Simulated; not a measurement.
# What PBE and PBE-QIDH cost for Al10As10H30

Al10As10H30 has 50 atoms, and is taken here with a charge of +1 and with spin multiplicity 2. A run at the PBE-QIDH/def2-SVP level (650 basis functions) took 53 s, on one NVIDIA H100 GPU and 5 threads of an AMD EPYC 7R13 (Zen 3), building on an earlier run.

Neighbour distances: Al–As 2.46 to 2.56 Å, As–H 1.51 Å, Al–H 1.59 to 1.60 Å. Single points, computed with an electronic-structure code. Settings: def2-SVP (650 functions); unrestricted; no search from other starts; density fitting. Hardware for each run: one NVIDIA H100 GPU and 5 threads of an AMD EPYC 7R13 (Zen 3).
- PBE-D4 (started from an earlier run): 26 s; energy −24793.04985 hartree
- PBE0-D4: 39 s; energy −24793.98798 hartree
- PBE-QIDH (140 frozen orbitals; started from an earlier run): 53 s; energy −24789.59872 hartree

No ratio to PBE-D4 is drawn for PBE0-D4 or PBE-QIDH, because of different settings or a start from an earlier run. A busy host probably lengthened the run of PBE-D4.

The PBE-QIDH run was launched with `dft run in.yaml --threads 5 --pin off --events-out ev --progress --plain --max-ram 66560MiB --backend cuda --devices 0, --max-vram 37GiB`.

Each time is the wall time of a single run on a shared host, where other jobs can slow it. Other jobs may have used the GPU too. The times of the program are those of a development build of December 2026. The results hold for the settings shown, and need not be converged.
